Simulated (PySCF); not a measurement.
# Timings for C4H9NOSi: PBE and PBE0

C4H9NOSi (SMILES O=CC1CN[SiH2]C1) has 16 atoms, and is taken here as neutral and with spin multiplicity 1. An NMR calculation at the PBE0/pcSseg-1 level (171 basis functions) took 53 s in PySCF, on 1 thread of an AMD EPYC. Every run below took under five minutes.

Neighbour distances include: Si–N 1.73 Å, Si–C 1.89 Å, C–O 1.20 Å, C–N 1.45 Å. NMR calculations, run with PySCF 2.14.0 (with in-house routines). Settings: pcSseg-1 (171 functions); density fitting. Hardware for each run: 1 thread of an AMD EPYC.

| Method | Mean C shielding (ppm) | Mean H shielding (ppm) | HOMO–LUMO gap (eV) | Wall time | Notes |
| --- | --- | --- | --- | --- | --- |
| PBE | 100.1 | 27.68 | 3.42 | 81 s |  |
| PBE0 | 105.9 | 27.90 | 5.98 | 53 s | also field gradients |

No ratio is drawn from the two times, since the runs differ in settings.

Times are wall-clock times, each measured once on a host shared with other jobs, which makes it rough. Results belong to these settings; their convergence is not shown here.
